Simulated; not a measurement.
# NaGeN: results and run times by method

The system is a crystal of composition NaGeN. A run at the HSE06 level (6 atoms, 6×6×2 k mesh) needed 42 s, on 4 threads of an Arm Neoverse V2. Every run below took under a minute.

Cell: 6 atoms, space group P6_3mc, edges of 3.070, 3.070 and 10.369 Å, angles of 90°, 90° and 120°, 14.10 Å³ per atom. Single points with forces and stress, computed with an electronic-structure code. Settings: no spin polarisation.

| Method | Basis | k mesh | Gap (eV) | Pressure (GPa) | Largest force (eV/Å) | Wall time | Hardware | Notes |
| --- | --- | --- | --- | --- | --- | --- | --- | --- |
| PBE | PAW, 420 eV | 6×6×2 | 1.70 | 3.4 | 0.359 | 5.4 s | 4 threads, Intel Xeon at 2.5 GHz (Skylake/Cascade Lake) |  |
| r²SCAN | PAW, 500 eV | 12×12×4 | 2.18 | 0.0 | 0.004 | 7.4 s | 4 threads, Arm Neoverse V2 | also bands on a path |
| HF | PAW, 420 eV | 6×6×2 | 8.60 | −0.6 | 1.302 | 54 s | 4 threads, Arm Neoverse V2 | also bands on a path |
| HSE06 | PAW, 420 eV | 6×6×2 | 2.67 | −0.6 | 0.220 | 42 s | 4 threads, Arm Neoverse V2 | also bands on a path and fields on a grid |
| PBE0 | PAW, 420 eV | 6×6×2 | 3.37 | −0.6 | 0.235 | 45 s | 4 threads, Arm Neoverse V2 | also bands on a path and fields on a grid |

No ratio to PBE is drawn for r²SCAN, HSE06 or PBE0, since the runs differ in hardware and settings. The gap is 0.97 eV wider with HSE06 than with PBE.

Starting cell: 6 atoms, space group P6_3mc, edges of 3.106, 3.106 and 10.515 Å, angles of 90°, 90° and 120°, 14.64 Å³ per atom. Relaxations of cell and atoms, computed with an electronic-structure code. Settings: a 12×12×2 k mesh; no spin polarisation. Hardware for each run: 4 threads of an Arm Neoverse V2.

| Method | Basis | Relaxed volume (Å³/atom) | Gap (eV) | Wall time |
| --- | --- | --- | --- | --- |
| PBEsol | PAW, 420 eV | 14.10 | 1.69 | 17 s |
| r²SCAN | PAW, 500 eV | 14.10 | 2.18 | 20 s |

No ratio is drawn from the two times, since the runs differ in settings.

The HSE06 run was launched with `dft run input.yaml --threads 4 --pin off --max-ram 5529MiB --backend cpu --events-out ev --progress --plain --runs-dir out`.

Times are wall-clock times, each measured once on a shared host, where other jobs can slow it. The program was a development build of December 2026, and later builds may differ in speed. Gaps are read on the k mesh, which can miss the band edges. Results belong to these settings; their convergence is not shown here.
